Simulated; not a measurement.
C3H9N6Sm: results and run times by method

C3H9N6Sm has 19 atoms, and is taken here as neutral and with spin multiplicity 6, which need not be its ground state. A run at the MP2/def2-SVP level (249 basis functions) took 57 s, on 4 threads of an Arm Neoverse V2, building on an earlier run.

Neighbour distances include: Sm–N 2.43 to 2.44 Å, Sm–C 2.81 to 2.82 Å, C–N 1.33 Å, N–H 1.01 to 1.02 Å. Single points, run with an electronic-structure code. Settings: unrestricted; no search from other starts; core potential; started from an earlier run. Hardware for each run: 4 threads of an Arm Neoverse V2.

Method     Basis                      Energy (hartree)  Correlation energy (hartree)  Dipole (D)  Wall time  Notes
PBE-D4     def2-SVP (249 functions)   −1105.57306       –                             –           39 s
r²SCAN-D4  def2-TZVP (426 functions)  −1106.36888       –                             0.91        4.8 min    also forces
PBE0-D4    def2-SVP (249 functions)   −1105.51741       –                             –           1.9 min
MP2        def2-SVP (249 functions)   −1103.68399       −2.21936                      –           57 s       13 frozen orbitals

No ratio to PBE-D4/def2-SVP is drawn for r²SCAN-D4/def2-TZVP, PBE0-D4/def2-SVP or MP2/def2-SVP, because of different settings or a start from an earlier run. ⟨S²⟩ of the unrestricted determinant reaches 8.90, against 8.75 for a pure spin state.

The MP2/def2-SVP run was launched with:
    dft run in.yaml --threads 4 --pin off --events-out ev --progress --plain --max-ram 6963MiB

Each time is the wall time of a single run on a host shared with other jobs, which makes it rough. The times of the program are those of a development build of December 2026. The results hold for the settings shown, and need not be converged.
